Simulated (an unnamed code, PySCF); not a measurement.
# The cost of calculations on C5H8BClSi

C5H8BClSi (SMILES BC=C1C=C[SiH]1CCl) has 16 atoms, and is taken here as neutral and with spin multiplicity 1.

Neighbour distances include: C–Cl 1.79 Å, Si–C 1.90 to 1.91 Å, C–C 1.35 to 1.46 Å, B–C 1.53 Å. Single points, run with the unnamed code. Hardware for each run: 4 threads of an Arm Neoverse V1.

| Method | Basis | Energy (hartree) | Wall time | Notes |
| --- | --- | --- | --- | --- |
| r²SCAN-D4 | def2-SVP (160 functions) | −969.22116 | 2.5 s | no search from other starts |
| HF | STO-3G (56 functions) | −956.16400 | 0.24 s |  |

Neighbour distances include: C–Cl 1.79 Å, Si–C 1.90 to 1.91 Å, C–C 1.35 to 1.46 Å, B–C 1.53 Å. NMR calculation with field gradients and fields on a grid, run with PySCF 2.14.0 (with in-house routines). Settings: pcSseg-1 (190 functions); density fitting; PBE0. Result: mean C shielding 41.6 ppm, mean H shielding 25.61 ppm, HOMO–LUMO gap 5.06 eV.

The r²SCAN-D4/def2-SVP run was launched with `dft run input.yaml --threads 4 --pin off --max-ram 7830MiB --events-out events.jsonl --progress --plain --runs-dir runs`.

Times are wall-clock times, each measured once on a host shared with other jobs, which makes it rough. The times of the unnamed code are those of a development build of December 2026. Unless noted, its times include a search for a lower state from other starts. The results hold for the settings shown, and need not be converged.
